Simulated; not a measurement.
# C4H11AlO3 at 10 levels of theory: results, times and hardware

C4H11AlO3 has 19 atoms, and is taken here as neutral and with spin multiplicity 1. A run at the CCSD(T)/def2-TZVP level (308 basis functions) needed 5.1 min, on 8 threads of an Intel Xeon Platinum 8488C (Sapphire Rapids). Every run below took under ten minutes.

Neighbour distances include: Al–O 1.69 to 1.70 Å, C–O 1.41 Å, C–C 1.52 to 1.53 Å, O–H 0.96 Å. Single points, computed with an electronic-structure code.

| Method | Basis | Energy (hartree) | Dipole (D) | Wall time | Hardware | Notes |
| --- | --- | --- | --- | --- | --- | --- |
| LDA | def2-TZVPP | −623.34474 | 0.17 | 2.8 s | 8 threads, AMD EPYC 7R43 (Zen 3) | also forces |
| PBE-D4 | def2-TZVPP | −626.91478 | 0.16 | 4.6 s | 8 threads, AMD EPYC 7R43 (Zen 3) | also forces |
| B97M-V | def2-TZVPP | −627.38344 | 0.17 | 14 s | 8 threads, AMD EPYC 7R43 (Zen 3) | also forces |
| r²SCAN-D4 | def2-TZVPP | −627.27724 | 0.18 | 7.6 s | 8 threads, AMD EPYC 7R43 (Zen 3) | also forces |
| B3LYP-D4 | def2-TZVPP | −627.56234 | 0.17 | 8.8 s | 8 threads, AMD EPYC 7R43 (Zen 3) | also forces |
| PBE0-D4 | def2-TZVPP | −626.96412 | 0.18 | 8.9 s | 8 threads, AMD EPYC 7R43 (Zen 3) | also forces |
| ωB97M-V | def2-TZVPP | −627.33866 | 0.17 | 18 s | 8 threads, AMD EPYC 7R43 (Zen 3) | also forces |
| B2PLYP | def2-TZVPP | −627.09827 | – | 12 s | 8 threads, AMD EPYC 7R43 (Zen 3) |  |
| MP2 | def2-TZVPP | −626.24004 | – | 6.2 s | 8 threads, AMD EPYC 7R43 (Zen 3) |  |
| CCSD(T) | def2-SVP (159 functions) | −625.49198 | – | 29 s | 8 threads, AMD EPYC 7R43 (Zen 3) |  |
| CCSD(T) | def2-TZVP (308 functions) | −626.31110 | – | 5.1 min | 8 threads, Intel Xeon Platinum 8488C (Sapphire Rapids) |  |

With matching settings and hardware, r²SCAN-D4/def2-TZVPP took about 1.7 times as long as PBE-D4/def2-TZVPP, and ωB97M-V/def2-TZVPP about 3.9 times. No ratio to PBE-D4/def2-TZVPP is drawn for some of the others, since the runs differ in hardware or settings.

The CCSD(T)/def2-TZVP run was launched with `dft run input.yaml --threads 8 --pin off --max-ram 18432MiB --backend cpu --events-out ev --progress --plain --runs-dir out`.

Times are wall-clock times, each measured once on a shared host, where other jobs can slow it. The program was a development build of December 2026, and later builds may differ in speed. Unless noted, its times include a search for a lower state from other starts. Results belong to these settings; their convergence is not shown here.
